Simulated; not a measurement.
C4H2F4: results and run times by method

C4H2F4 (SMILES C#CC(F)C(F)(F)F) has 10 atoms, and is taken here as neutral and with spin multiplicity 1. A run at the CCSD(T)/def2-SVP level (122 basis functions) took 28 s, on 2 threads of an Intel Xeon at 2.7 GHz. Every run below took under a minute.

Neighbour distances: C–F 1.33 to 1.37 Å, C–C 1.21 to 1.53 Å, C–H 1.08 to 1.10 Å. Single points, computed with an electronic-structure code. Hardware for each run: 2 threads of an Intel Xeon at 2.7 GHz.

Method   Basis                       Energy (hartree)  Correlation energy (hartree)  Wall time  Notes
MP2      def2-TZVPP (276 functions)  −552.16221        −1.60253                      9.3 s      8 frozen orbitals
CCSD(T)  def2-SVP (122 functions)    −551.18837        −1.30230                      28 s       8 frozen orbitals

No cost ratio is given, since the runs differ in settings.

Another geometry was used too. Neighbour distances: C–F 1.33 to 1.37 Å, C–C 1.20 to 1.54 Å, C–H 1.05 to 1.10 Å. Single point, run with an electronic-structure code. Settings: def2-SVP (122 functions); no search from other starts. r²SCAN-D4 took 2.1 s on 2 threads of an Intel Xeon at 2.7 GHz. Result: energy −552.24352 hartree.

The CCSD(T)/def2-SVP run was launched with:
    dft run input.yaml --threads 2 --pin off --max-ram 4350MiB --events-out events.jsonl --progress --plain --runs-dir runs

Times are wall-clock times, each measured once on a shared host, where other jobs can slow it. The times of the program are those of a development build of December 2026. Unless noted, its times include a search for a lower state from other starts. The results hold for the settings shown, and need not be converged.
